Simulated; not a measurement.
# What PBE and HSE06 cost for Ti7GeO15

The system is a supercell of composition Ti7GeO15 with a charge of +2 per cell. A run at the HSE06 level (23 atoms, 1×1×1 shifted k mesh) finished in 14 s, on 8 threads of an Arm Neoverse V2. Every run below took under a minute.

Cell: 23 atoms, edges of 6.567, 6.567 and 5.927 Å, angles of 90°, 11.11 Å³ per atom. Single points with forces, computed with an electronic-structure code. Settings: no spin polarisation. Each run used 8 threads of an Arm Neoverse V2.
- PBE (plane waves to 420 eV with PAW (an earlier set); 2×2×2 shifted mesh): 2.7 s; gap 2.17 eV, largest force 0.142 eV/Å
- r²SCAN (plane waves to 500 eV with PAW (an earlier set); 1×1×1 shifted mesh): 2.5 s; gap 2.73 eV, largest force 0.358 eV/Å
- HSE06 (plane waves to 420 eV with PAW (an earlier set); 1×1×1 shifted mesh): 14 s; gap 3.95 eV, largest force 0.534 eV/Å

No ratio to PBE is drawn for r²SCAN or HSE06, since the runs differ in settings.

The HSE06 run was launched with `dft run input.yaml --threads 8 --pin off --max-ram 19783MiB --backend cpu --events-out ev --progress --plain --runs-dir out`.

Times are wall-clock times, each measured once on a shared host, where other jobs can slow it. The program was a development build of December 2026, and later builds may differ in speed. Gaps lie between the cell's highest filled and lowest empty level on the k mesh. The 1×1×1 mesh is coarse, and a denser one would cost more. Results belong to these settings; their convergence is not shown here.
